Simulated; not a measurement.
How long does CCSD(T) take for CH5FNSi?

CH5FNSi (SMILES C[Si](=[NH2+])F) has 9 atoms, and is taken here with a charge of +1 and with spin multiplicity 1. A run at the CCSD(T)/def2-TZVP level (160 basis functions) needed 44 s, on 2 threads of an AMD EPYC 7R43 (Zen 3). Every run below took under a minute.

Neighbour distances include: Si–F 1.58 Å, Si–N 1.65 Å, Si–C 1.82 Å, N–H 1.02 Å. Single points, computed with an electronic-structure code. Each run used 2 threads of an AMD EPYC 7R43 (Zen 3).

Method   Basis                       Energy (hartree)  Correlation energy (hartree)  HOMO–LUMO gap (eV)  Wall time  Notes
PBE0     def2-TZVPD (202 functions)  −484.79168        –                             8.14                7.8 s      also forces
CCSD(T)  def2-TZVP (160 functions)   −484.32033        −0.77411                      –                   44 s       8 frozen orbitals

No cost ratio is given, since the runs differ in settings.

Another geometry was used too. Neighbour distances include: Si–F 1.58 Å, Si–N 1.67 Å, Si–C 1.86 Å, N–H 1.01 to 1.02 Å. Single point, computed with an electronic-structure code. Settings: def2-SVP (85 functions); no search from other starts. r²SCAN-D4 took 1.9 s on 2 threads of an AMD EPYC 7R43 (Zen 3). Result: energy −484.64829 hartree, HOMO–LUMO gap 6.13 eV.

The CCSD(T)/def2-TZVP run was launched with:
    dft run input.yaml --threads 2 --pin off --max-ram 4350MiB --events-out events.jsonl --progress --plain --runs-dir runs

Times are wall-clock times, each measured once on a shared host, where other jobs can slow it. The times of the program are those of a development build of December 2026. Unless noted, its times include a search for a lower state from other starts. Results belong to these settings; their convergence is not shown here.
